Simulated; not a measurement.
# AlH2Se: results and run times by method

AlH2Se has 4 atoms, and is taken here with a charge of −1 and with spin multiplicity 1. A run at the CCSD(T)/def2-TZVPPD level (139 basis functions) needed 23 s, on 2 threads of an Intel Xeon Platinum 8259CL (Cascade Lake). Every run below took under a minute.

Neighbour distances: Al–Se 2.40 Å, Se–H 1.55 Å. Single points, run with an electronic-structure code. Settings: def2-TZVPPD (139 functions). Each run used 2 threads of an Intel Xeon Platinum 8259CL (Cascade Lake).

| Method | Energy (hartree) | Correlation energy (hartree) | HOMO–LUMO gap (eV) | Wall time | Notes |
| --- | --- | --- | --- | --- | --- |
| PBE-D4 | −2644.64513 | – | – | 8.5 s |  |
| r²SCAN-D4 | −2645.09251 | – | – | 10 s |  |
| B3LYP-D4 | −2645.20037 | – | – | 6.0 s |  |
| PBE0-D4 | −2644.73541 | – | 1.62 | 2.0 s |  |
| ωB97M-V | −2644.96417 | – | – | 8.0 s |  |
| CCSD(T) | −2643.25556 | −0.42665 | – | 23 s | 14 frozen orbitals |

On like hardware and at like settings, r²SCAN-D4 took about 1.2 times as long as PBE-D4, ωB97M-V about as long and CCSD(T) about 2.6 times. The highest filled level lies above zero in at least one run, where the extra charge is then held only by the finite basis.

The CCSD(T) run was launched with `dft run in.yaml --threads 2 --pin off --events-out ev --progress --plain --max-ram 4352MiB`.

Times are wall-clock times, each measured once on a shared host, where other jobs can slow it. The program was a development build of December 2026, and later builds may differ in speed. Unless noted, its times include a search for a lower state from other starts. The results hold for the settings shown, and need not be converged.
